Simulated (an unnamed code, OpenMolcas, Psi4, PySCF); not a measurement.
CH2F2 at 18 levels of theory: results, times and hardware

CH2F2 has 5 atoms, and is taken here with a charge of −1 and with spin multiplicity 2.

Neighbour distances: C–F 1.35 Å, C–H 1.09 Å. Single points, run with the unnamed code. Settings: unrestricted.

Method    Basis                       Energy (hartree)  Correlation energy (hartree)  Wall time  Hardware                   Notes
BLYP      aug-cc-pVDZ (87 functions)  −238.95649        –                             27 s       1 thread, Arm Neoverse V1
PBE       aug-cc-pVDZ (87 functions)  −238.75660        –                             14 s       1 thread, Arm Neoverse V1
r²SCAN    aug-cc-pVDZ (87 functions)  −238.88381        –                             27 s       1 thread, Arm Neoverse V1
HF        aug-cc-pVDZ (87 functions)  −237.89823        –                             6.9 s      1 thread, Arm Neoverse V1
B3LYP     aug-cc-pVDZ (87 functions)  −238.99655        –                             29 s       1 thread, Arm Neoverse V1
HSE06     aug-cc-pVDZ (87 functions)  −238.74941        –                             22 s       1 thread, Arm Neoverse V1
PBE0      aug-cc-pVDZ (87 functions)  −238.75903        –                             18 s       1 thread, Arm Neoverse V1
PBE-QIDH  aug-cc-pVDZ (87 functions)  −238.68396        –                             18 s       1 thread, Arm Neoverse V1  3 frozen orbitals
MP2       aug-cc-pVDZ (87 functions)  −238.45366        −0.55543                      6.3 s      1 thread, Arm Neoverse V1  3 frozen orbitals
RPA@PBE   aug-cc-pVDZ (87 functions)  −238.71689        −0.85201                      23 s       1 thread, Arm Neoverse V1  3 frozen orbitals
CCSD(T)   STO-3G (17 functions)       −234.15871        −0.08651                      0.32 s     1 thread, Arm Neoverse V2  3 frozen orbitals
CCSDT     STO-3G (17 functions)       −234.15934        −0.08714                      0.82 s     1 thread, Arm Neoverse V2  3 frozen orbitals
CCSDT(Q)  STO-3G (17 functions)       −234.15939        −0.08719                      1.3 s      1 thread, Arm Neoverse V2  3 frozen orbitals
full CI   STO-3G (17 functions)       −234.15935        –                             2.4 s      1 thread, Arm Neoverse V2  3 frozen orbitals

No ratio to PBE/aug-cc-pVDZ is drawn for the higher levels, because of different hardware or settings or searches for a lower state. The highest filled level lies above zero in at least one run, where the extra charge is then held only by the finite basis. CCSDT(Q)/STO-3G lies 0.68 millihartree below CCSD(T)/STO-3G.

The geometry is the same as above. Single points, run with Psi4 1.11. Settings: aug-cc-pVDZ (87 functions); unrestricted.

Method      Energy (hartree)  Correlation energy (hartree)  Hardware                                             Notes
PBE         −238.75660        –                             1 thread, AMD EPYC 7R43 (Zen 3)                      also forces
r²SCAN      −238.88382        –                             1 thread, AMD EPYC 7R43 (Zen 3)
HF          −237.89823        –                             1 thread, Intel Xeon Platinum 8259CL (Cascade Lake)
PBE0        −238.75903        –                             1 thread, AMD EPYC 7R43 (Zen 3)
DSD-PBEP86  −238.60596        –                             1 thread, Intel Xeon Platinum 8259CL (Cascade Lake)  3 frozen orbitals; density fitting for correlation
MP2         −238.45366        −0.55543                      1 thread, Intel Xeon Platinum 8259CL (Cascade Lake)  3 frozen orbitals
MP3         −238.46238        −0.56415                      1 thread, Intel Xeon Platinum 8259CL (Cascade Lake)  3 frozen orbitals
CCSD        −238.47079        −0.57256                      1 thread, Intel Xeon Platinum 8259CL (Cascade Lake)  3 frozen orbitals

The highest filled level lies above zero in at least one run, where the extra charge is then held only by the finite basis. MP2 gives 97 % of the correlation energy of CCSD.

The geometry is the same as above. Single points, run with PySCF 2.14.0. Settings: aug-cc-pVDZ (87 functions); unrestricted. Each one ran with 1 thread of an AMD EPYC 9R45 (Zen 5).

Method   Energy (hartree)  Correlation energy (hartree)  Notes
PBE      −238.75660        –
r²SCAN   −238.88381        –
PBE0     −238.75903        –
B2PLYP   −238.81305        –                             3 frozen orbitals
CCSD(T)  −238.48557        −0.58735                      3 frozen orbitals

The highest filled level lies above zero in at least one run, where the extra charge is then held only by the finite basis.

The geometry is the same as above. Single points, run with OpenMolcas 26.06. Settings: aug-cc-pVDZ (87 functions); unrestricted. Each run used 1 thread of an Arm Neoverse V1.

Method  Energy (hartree)
PBE     −238.75661
r²SCAN  −238.88381
HF      −237.89823
PBE0    −238.75903

The highest filled level lies above zero in at least one run, where the extra charge is then held only by the finite basis.

The CCSD(T)/aug-cc-pVDZ run was launched with:
    OMP_NUM_THREADS=1 python calc.py

Each time is the wall time of a single run on a host shared with other jobs, which makes it rough. The times of the unnamed code are those of a development build of December 2026. Unless noted, its times include a search for a lower state from other starts. The results hold for the settings shown, and need not be converged.
